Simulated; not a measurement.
Timings for Al4H5: PBE, CCSD(T) and more

Al4H5 has 9 atoms, and is taken here with a charge of +1 and with spin multiplicity 1. A run at the CCSD(T)/def2-TZVPP level (238 basis functions) took 32 s, on 4 threads of an Arm Neoverse V1, building on an earlier run. Every run below took under a minute.

Neighbour distances: Al–Al 2.89 Å, Al–H 1.65 to 1.67 Å. No bond of normal length joins Al2H4, Al, Al and H, which come within 1.96 Å. Single points, computed with an electronic-structure code. Settings: no search from other starts; started from an earlier run. Hardware for each run: 4 threads of an Arm Neoverse V1.

Method      Basis                       Energy (hartree)  Correlation energy (hartree)  HOMO–LUMO gap (eV)  Wall time  Notes
BLYP-D4     def2-TZVP (178 functions)   −972.49902        –                             2.56                1.8 s
PBE-D4      def2-TZVP (178 functions)   −971.91244        –                             2.48                1.9 s      also forces
r²SCAN-D4   def2-TZVP (178 functions)   −972.32645        –                             2.71                3.6 s
B3LYP-D4    def2-TZVP (178 functions)   −972.57280        –                             3.77                2.2 s
PBE0-D4     def2-TZVP (178 functions)   −971.99787        –                             4.01                2.6 s
r²SCANh-D4  def2-TZVP (178 functions)   −972.31930        –                             3.28                3.8 s
MP2         def2-TZVP (178 functions)   −970.59780        −0.27076                      –                   1.5 s      20 frozen orbitals
CCSD(T)     def2-TZVPP (238 functions)  −970.69682        −0.36842                      –                   32 s       20 frozen orbitals

No ratio to PBE-D4/def2-TZVP is drawn for the higher levels, since the runs differ in settings.

The CCSD(T)/def2-TZVPP run was launched with:
    dft run in.yaml --threads 4 --pin off --events-out ev --progress --plain --max-ram 4787MiB

Times are wall-clock times, each measured once on a host shared with other jobs, which makes it rough. The times of the program are those of a development build of December 2026. The results hold for the settings shown, and need not be converged.
